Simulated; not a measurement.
# What HF and B3LYP cost for GaNH4SCl2

GaNH4SCl2 has 9 atoms, and is taken here as neutral and with spin multiplicity 1. A geometry optimisation at the B3LYP-D4/def2-SVP level (120 basis functions) finished in 39 s, on 4 threads of an Intel Xeon Platinum 8259CL (Cascade Lake).

Neighbour distances at the start: Ga–Cl 2.14 to 2.15 Å, Ga–N 1.90 Å, S–H 1.35 to 1.38 Å, N–H 1.02 Å. No bond of normal length joins GaNH2Cl2 and H2S, which come within 2.26 Å. Geometry optimisation, run with an electronic-structure code. Settings: def2-SVP (120 functions). B3LYP-D4 took 39 s on 4 threads of an Intel Xeon Platinum 8259CL (Cascade Lake). Result: energy −3300.15558 hartree, dipole 3.94 D.

Neighbour distances at the start: Ga–Cl 2.14 Å, Ga–N 1.88 Å, S–H 1.34 to 1.37 Å, N–H 1.00 Å. No bond of normal length joins GaNH2Cl2 and H2S, which come within 2.27 Å. Geometry optimisation, run with an electronic-structure code. Settings: def2-SVP (120 functions). HF took 33 s on 2 threads of an AMD EPYC 9R45 (Zen 5). Result: energy −3296.00979 hartree, dipole 4.06 D.

The B3LYP-D4 run was launched with `dft run input.yaml --threads 4 --pin off --max-ram 5120MiB --backend cpu --events-out ev --progress --plain --runs-dir out`.

Times are wall-clock times, each measured once on a host shared with other jobs, which makes it rough. The program was a development build of December 2026, and later builds may differ in speed. Unless noted, its times include a search for a lower state from other starts. Results belong to these settings; their convergence is not shown here.
